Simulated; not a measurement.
# C5H3F3N2: results and run times by method

C5H3F3N2 (SMILES FC(F)(F)c1ccncn1) has 13 atoms, and is taken here as neutral and with spin multiplicity 3, which need not be its ground state. A run at the PBE0/def2-SVPD level (233 basis functions) finished in 2.4 min, on 2 threads of an AMD EPYC (Zen 3). Every run below took under five minutes.

Neighbour distances: C–F 1.33 to 1.34 Å, C–N 1.33 Å, C–C 1.39 to 1.52 Å, C–H 1.09 to 1.10 Å. Single point, computed with an electronic-structure code. Settings: def2-SVPD (233 functions); unrestricted. PBE0 took 2.4 min on 2 threads of an AMD EPYC (Zen 3). Result: energy −600.19176 hartree.

Another geometry was used too. Neighbour distances: C–F 1.33 to 1.35 Å, C–N 1.32 Å, C–C 1.39 to 1.51 Å, C–H 1.08 Å. Single point, run with an electronic-structure code. Settings: def2-SVP (155 functions); unrestricted; no search from other starts. r²SCAN-D4 took 31 s on 2 threads of an AMD EPYC (Zen 3). Result: energy −600.49876 hartree.

The PBE0/def2-SVPD run was launched with `dft run input.yaml --threads 2 --pin off --max-ram 5220MiB --events-out events.jsonl --progress --plain --runs-dir runs`.

Times are wall-clock times, each measured once on a shared host, where other jobs can slow it. The program was a development build of December 2026, and later builds may differ in speed. Unless noted, its times include a search for a lower state from other starts. The results hold for the settings shown, and need not be converged.
